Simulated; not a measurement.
# What PBE and CCSD(T) cost for WH

WH has 2 atoms, and is taken here as neutral and with spin multiplicity 8, which need not be its ground state. A run at the CCSD(T)/def2-QZVPP level (111 basis functions) needed 4.8 s, on one NVIDIA H100 GPU and 2 threads of an AMD EPYC 7R13 (Zen 3). Every run below took under ten seconds.

Neighbour distances: W–H 1.71 Å. Single points, computed with an electronic-structure code. Settings: unrestricted; core potential.

| Method | Basis | Energy (hartree) | Correlation energy (hartree) | Wall time | Hardware | Notes |
| --- | --- | --- | --- | --- | --- | --- |
| BLYP | def2-SVP (37 functions) | −67.32534 | – | 1.3 s | 1 thread, AMD EPYC |  |
| PBE | def2-SVP (37 functions) | −67.39662 | – | 0.94 s | 1 thread, AMD EPYC |  |
| r²SCAN | def2-SVP (37 functions) | −67.41635 | – | 2.2 s | 1 thread, AMD EPYC |  |
| HF | def2-SVP (37 functions) | −66.78479 | – | 0.83 s | 1 thread, AMD EPYC |  |
| B3LYP | def2-SVP (37 functions) | −67.37604 | – | 1.3 s | 1 thread, AMD EPYC |  |
| PBE0 | def2-SVP (37 functions) | −67.36271 | – | 1.3 s | 1 thread, AMD EPYC |  |
| ωB97M-V | def2-SVP (37 functions) | −67.26332 | – | 5.0 s | 1 thread, AMD EPYC |  |
| B2PLYP | def2-SVP (37 functions) | −67.14757 | – | 1.4 s | 1 thread, AMD EPYC | 4 frozen orbitals |
| RPA@PBE | def2-SVP (37 functions) | −66.91277 | −0.13712 | 1.9 s | 1 thread, AMD EPYC | 4 frozen orbitals |
| CCSD(T) | def2-SVP (37 functions) | −66.84966 | −0.06488 | 1.5 s | 1 thread, AMD EPYC | 4 frozen orbitals |
| CCSD(T) | def2-QZVPP (111 functions) | −66.89664 | −0.09426 | 4.8 s | 1 × NVIDIA H100 + 2 threads, AMD EPYC 7R13 (Zen 3) | 4 frozen orbitals |
| CCSDT(Q) | def2-SVP (37 functions) | −66.84981 | −0.06503 | 5.5 s | 1 thread, AMD EPYC | 4 frozen orbitals |

No ratio to PBE/def2-SVP is drawn for the higher levels, because of different hardware or settings or searches for a lower state. CCSDT(Q)/def2-SVP lies 0.15 millihartree below CCSD(T)/def2-SVP.

The CCSD(T)/def2-QZVPP run was launched with `dft run in.yaml --threads 2 --pin off --events-out ev --progress --plain --max-ram 24576MiB --backend cuda --devices 0, --max-vram 18GiB`.

Times are wall-clock times, each measured once on a shared host, where other jobs can slow it. Other jobs may have used the GPU too. The program was a development build of December 2026, and later builds may differ in speed. Unless noted, its times include a search for a lower state from other starts. Results belong to these settings; their convergence is not shown here.
